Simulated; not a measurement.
Ag2Br: results and run times by method

Ag2Br has 3 atoms, and is taken here with a charge of +1 and with spin multiplicity 1. A run at the CCSD(T)/def2-TZVPP level (160 basis functions) took 16 s, on 4 threads of an Arm Neoverse V1, building on an earlier run. Every run below took under a minute.

Neighbour distances: Ag–Br 2.50 Å. Single points, run with an electronic-structure code. Settings: no search from other starts. Each one ran with 4 threads of an Arm Neoverse V1.

Method      Basis                       Energy (hartree)  Correlation energy (hartree)  HOMO–LUMO gap (eV)  Wall time  Notes
PBE-D4      def2-TZVP (128 functions)   −2867.58705       –                             2.79                1.5 s      core potential; started from an earlier run
r²SCAN-D4   def2-TZVP (128 functions)   −2868.03034       –                             3.30                2.9 s      core potential; started from an earlier run
HF          STO-3G (72 functions)       −12837.65559      –                             9.86                0.85 s
r²SCANh-D4  def2-TZVP (128 functions)   −2868.00147       –                             4.11                3.1 s      core potential; started from an earlier run
ωB97M-V     def2-TZVP (128 functions)   −2867.68640       –                             8.96                7.5 s      core potential; started from an earlier run
ωB97X-V     def2-TZVP (128 functions)   −2867.66646       –                             9.28                5.5 s      core potential; started from an earlier run
PBE-QIDH    def2-TZVP (128 functions)   −2867.09559       –                             –                   3.3 s      9 frozen orbitals; core potential; started from an earlier run
MP2         def2-TZVP (128 functions)   −2865.71468       −1.18127                      –                   1.3 s      9 frozen orbitals; core potential; started from an earlier run
RPA@PBE     def2-TZVP (128 functions)   −2866.05495       −1.57916                      –                   2.9 s      9 frozen orbitals; core potential; started from an earlier run
CCSD(T)     def2-TZVPP (160 functions)  −2866.08733       −1.55293                      –                   16 s       9 frozen orbitals; core potential; started from an earlier run

No ratio to PBE-D4/def2-TZVP is drawn for the higher levels, because of different settings or a start from an earlier run.

The CCSD(T)/def2-TZVPP run was launched with:
    dft run in.yaml --threads 4 --pin off --events-out ev --progress --plain --max-ram 3916MiB

Times are wall-clock times, each measured once on a shared host, where other jobs can slow it. The times of the program are those of a development build of December 2026. The results hold for the settings shown, and need not be converged.
